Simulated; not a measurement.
# The cost of calculations on B33As32

The system is a supercell of composition B33As32 with a charge of +2 per cell. A run at the HSE06 level (65 atoms, 1×1×1 shifted k mesh) finished in 52 s, on one NVIDIA GB300 GPU and 8 threads of an Arm Neoverse V2. Every run below took under a minute.

Cell: 65 atoms, edges of 9.536 Å, angles of 90°, 13.34 Å³ per atom. Single points with forces, populations and analysis of states, computed with an electronic-structure code. Settings: a 1×1×1 shifted k mesh; spin-polarised; symmetry off. Hardware for each run: one NVIDIA GB300 GPU and 8 threads of an Arm Neoverse V2.
- r²SCAN (plane waves to 500 eV with PAW): 7.8 s; gap 0.76 eV, largest force 0.216 eV/Å, net moment 1.00 μB
- HSE06 (plane waves to 420 eV with PAW): 52 s; largest force 0.252 eV/Å

No cost ratio is given, since the runs differ in settings. At one k point in this cell, the results of HSE06 may be off.

The HSE06 run was launched with `dft run in.yaml --threads 8 --pin off --max-ram 118750MiB --runs-dir r --events-out ev --progress --plain --backend cuda --devices 0,`.

Times are wall-clock times, each measured once on a host shared with other jobs, which makes it rough. Other jobs may have used the GPU too. The program was a development build of December 2026, and later builds may differ in speed. With spin, its times can include a search for a lower state. Gaps lie between the cell's highest filled and lowest empty level on the k mesh. The results hold for the settings shown, and need not be converged.
